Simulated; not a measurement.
# The cost of calculations on C10H8Cl2MnN2

C10H8Cl2MnN2 has 23 atoms, and is taken here with a charge of +1 and with spin multiplicity 5, which need not be its ground state. A run at the PBE0-D4/def2-TZVP level (539 basis functions) finished in 7.0 s, on one NVIDIA H100 GPU and 2 threads of an AMD EPYC 7R13 (Zen 3). Every run below took under a minute.

Neighbour distances include: Mn–Cl 2.25 Å, Mn–N 2.16 Å, C–N 1.35 to 1.36 Å, C–C 1.40 to 1.48 Å. Single points, run with an electronic-structure code. Settings: def2-TZVP (539 functions); unrestricted; no search from other starts; density fitting. Each one ran with one NVIDIA H100 GPU and 2 threads of an AMD EPYC 7R13 (Zen 3).

| Method | Energy (hartree) | Wall time | Notes |
| --- | --- | --- | --- |
| LDA | −2557.20524 | 4.6 s | started from an earlier run |
| PBE-D4 | −2565.73502 | 6.0 s | started from an earlier run |
| r²SCAN-D4 | −2566.58172 | 8.5 s | started from an earlier run |
| HF | −2561.18035 | 6.0 s | started from an earlier run |
| PBE0-D4 | −2565.83277 | 7.0 s |  |
| ωB97M-V | −2566.60849 | 13 s | started from an earlier run |

No ratio to PBE-D4 is drawn for r²SCAN-D4, PBE0-D4 or ωB97M-V, because of different settings or a start from an earlier run. ⟨S²⟩ of the unrestricted determinant reaches 8.10, against 6.00 for a pure spin state.

The PBE0-D4 run was launched with `dft run in.yaml --threads 2 --pin off --events-out ev --progress --plain --max-ram 22528MiB --backend cuda --devices 0, --max-vram 18GiB`.

Times are wall-clock times, each measured once on a shared host, where other jobs can slow it. Other jobs may have used the GPU too. The program was a development build of December 2026, and later builds may differ in speed. The results hold for the settings shown, and need not be converged.
